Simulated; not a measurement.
# What LDA and r²SCAN cost for Ti8BN8

The system is a supercell of composition Ti8BN8. A run at the r²SCAN level (17 atoms, 4×4×4 k mesh) took 32 s, on 4 threads of an Intel Xeon Platinum 8259CL (Cascade Lake). Every run below took under a minute.

Cell: 17 atoms, edges of 6.006 Å, angles of 60°, 9.01 Å³ per atom. Single points with forces, run with an electronic-structure code. Settings: a 4×4×4 k mesh; no spin polarisation. Each run used 4 threads of an Intel Xeon Platinum 8259CL (Cascade Lake).

| Method | Basis | Gap (eV) | Largest force (eV/Å) | Wall time |
| --- | --- | --- | --- | --- |
| LDA | PAW (an earlier set), 420 eV | none | 0.257 | 16 s |
| PBEsol | PAW (an earlier set), 420 eV | none | 0.121 | 15 s |
| r²SCAN | PAW (an earlier set), 500 eV | none | 0.209 | 32 s |

No ratio to LDA is drawn for r²SCAN, since the runs differ in settings.

The r²SCAN run was launched with `dft run input.yaml --threads 4 --pin off --max-ram 9420MiB --backend cpu --events-out ev --progress --plain --runs-dir out`.

Each time is the wall time of a single run on a shared host, where other jobs can slow it. The times of the program are those of a development build of December 2026. The results hold for the settings shown, and need not be converged.
